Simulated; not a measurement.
# The cost of calculations on InCl4

InCl4 has 5 atoms, and is taken here as neutral and with spin multiplicity 2. A geometry optimisation at the PBE0-D4/def2-SVP level (98 basis functions) took 29 s, on 4 threads of an Arm Neoverse V1. Every run below took under a minute.

Neighbour distances at the start: In–Cl 2.32 to 2.41 Å. No bond of normal length joins InCl3 and Cl, which come within 3.24 Å. Geometry optimisation, run with an electronic-structure code. Settings: def2-SVP (98 functions); unrestricted; core potential. PBE0-D4 took 29 s on 4 threads of an Arm Neoverse V1. Result: energy −2029.84020 hartree, dipole 1.10 D.

Neighbour distances at the start: In–Cl 2.32 to 2.41 Å. No bond of normal length joins InCl3 and Cl, which come within 3.24 Å. Geometry optimisation, computed with an electronic-structure code. Settings: def2-SVP (98 functions); unrestricted; core potential. HF took 33 s on 2 threads of an Intel Xeon Platinum 8375C (Ice Lake). Result: energy −2026.75748 hartree, dipole 0.18 D.

The PBE0-D4 run was launched with `dft run input.yaml --threads 4 --pin off --max-ram 5120MiB --backend cpu --events-out ev --progress --plain --runs-dir out`.

Each time is the wall time of a single run on a shared host, where other jobs can slow it. The program was a development build of December 2026, and later builds may differ in speed. Unless noted, its times include a search for a lower state from other starts. The results hold for the settings shown, and need not be converged.
